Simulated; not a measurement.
# CH7N3Si at 8 levels of theory: results, times and hardware

CH7N3Si (SMILES NC1(N)N[SiH2]1) has 12 atoms, and is taken here as neutral and with spin multiplicity 1. A run at the CCSD(T)/def2-TZVPP level (264 basis functions) finished in 2.6 min, on 4 threads of an Arm Neoverse V2. Every run below took under five minutes.

Neighbour distances include: Si–N 1.73 Å, Si–C 1.85 Å, C–N 1.43 to 1.49 Å, Si–H 1.48 Å. Single points, run with an electronic-structure code. Each run used 4 threads of an Arm Neoverse V2.

| Method | Basis | Energy (hartree) | Correlation energy (hartree) | HOMO–LUMO gap (eV) | Dipole (D) | Wall time | Notes |
| --- | --- | --- | --- | --- | --- | --- | --- |
| PBE-D4 | def2-TZVPP (264 functions) | −495.73387 | – | 4.31 | 0.71 | 2.3 s | also forces |
| r²SCAN-D4 | def2-TZVPP (264 functions) | −495.98300 | – | 4.87 | 0.67 | 4.6 s | also forces |
| B3LYP-D4 | def2-TZVPP (264 functions) | −496.16034 | – | 5.98 | 0.49 | 4.3 s | also forces |
| PBE0-D4 | def2-TZVPP (264 functions) | −495.77175 | – | 6.42 | – | 2.8 s |  |
| ωB97X-V | def2-TZVPP (264 functions) | −496.01353 | – | 10.72 | – | 7.5 s |  |
| B2PLYP | def2-TZVPP (264 functions) | −495.83377 | – | – | – | 4.9 s | 9 frozen orbitals |
| MP2 | def2-QZVPP (508 functions) | −495.27939 | −0.99139 | – | – | 20 s | 9 frozen orbitals |
| CCSD(T) | def2-TZVPP (264 functions) | −495.27077 | −1.00189 | – | – | 2.6 min | 9 frozen orbitals |

At the same numerical settings on the same kind of machine, r²SCAN-D4/def2-TZVPP took about 2.0 times as long as PBE-D4/def2-TZVPP, and B3LYP-D4/def2-TZVPP about 1.9 times. No ratio to PBE-D4/def2-TZVPP is drawn for the other higher levels, since the runs differ in settings.

The CCSD(T)/def2-TZVPP run was launched with `dft run in.yaml --threads 4 --pin off --events-out ev --progress --plain --max-ram 10444MiB`.

Each time is the wall time of a single run on a shared host, where other jobs can slow it. The times of the program are those of a development build of December 2026. Unless noted, its times include a search for a lower state from other starts. Results belong to these settings; their convergence is not shown here.
